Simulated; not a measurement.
# Ag2Cl2 at 11 levels of theory: results, times and hardware

Ag2Cl2 has 4 atoms, and is taken here as neutral and with spin multiplicity 1. A run at the CCSD(T)/def2-TZVP level (154 basis functions) took 94 s, on 4 threads of an Arm Neoverse V1, building on an earlier run.

Neighbour distances: Ag–Ag 2.82 Å, Ag–Cl 2.52 Å. Single points, run with an electronic-structure code. Settings: no search from other starts; core potential. Each one ran with 4 threads of an Arm Neoverse V1.

| Method | Basis | Energy (hartree) | Correlation energy (hartree) | HOMO–LUMO gap (eV) | Wall time | Notes |
| --- | --- | --- | --- | --- | --- | --- |
| BLYP-D4 | def2-TZVP (154 functions) | −1214.46688 | – | 2.60 | 2.2 s | started from an earlier run |
| PBE-D4 | def2-TZVP (154 functions) | −1214.18228 | – | 2.74 | 1.9 s | started from an earlier run |
| B97M-V | def2-TZVP (154 functions) | −1214.27517 | – | 3.09 | 7.5 s | started from an earlier run |
| r²SCAN-D4 | def2-TZVP (154 functions) | −1214.57215 | – | 3.19 | 4.7 s | started from an earlier run |
| HF | def2-TZVP (154 functions) | −1211.39704 | – | 10.67 | 1.5 s | started from an earlier run |
| B3LYP-D4 | def2-TZVP (154 functions) | −1214.67339 | – | 4.34 | 3.4 s | started from an earlier run |
| PBE0-D4 | def2-TZVP (154 functions) | −1214.22260 | – | 4.92 | 3.2 s | started from an earlier run |
| MP2 | def2-mTZVPP (120 functions) | −1212.13100 | −0.73674 | – | 11 s | 10 frozen orbitals; unrestricted; also forces |
| RPA@PBE | def2-TZVP (154 functions) | −1213.16519 | −1.84551 | – | 4.2 s | 10 frozen orbitals; started from an earlier run |
| CCSD(T) | def2-TZVP (154 functions) | −1212.73125 | −1.33422 | – | 94 s | 10 frozen orbitals; started from an earlier run |

No ratio to PBE-D4/def2-TZVP is drawn for the higher levels, because of different settings or a start from an earlier run.

Another geometry was used too. Neighbour distances: Ag–Ag 2.88 Å, Ag–Cl 2.51 Å. Single points, computed with an electronic-structure code. Settings: def2-TZVP (154 functions); no search from other starts; core potential; started from an earlier run. Each run used 4 threads of an Intel Xeon Platinum 8375C (Ice Lake).

| Method | Energy (hartree) | HOMO–LUMO gap (eV) | Wall time | Notes |
| --- | --- | --- | --- | --- |
| PBE-D4 | −1214.18212 | 2.68 | 2.0 s |  |
| B2PLYP | −1213.97939 | – | 3.0 s | 10 frozen orbitals |

No cost ratio is given, because of a start from an earlier run.

The CCSD(T)/def2-TZVP run was launched with `dft run in.yaml --threads 4 --pin off --events-out ev --progress --plain --max-ram 3916MiB`.

Times are wall-clock times, each measured once on a host shared with other jobs, which makes it rough. The times of the program are those of a development build of December 2026. Results belong to these settings; their convergence is not shown here.
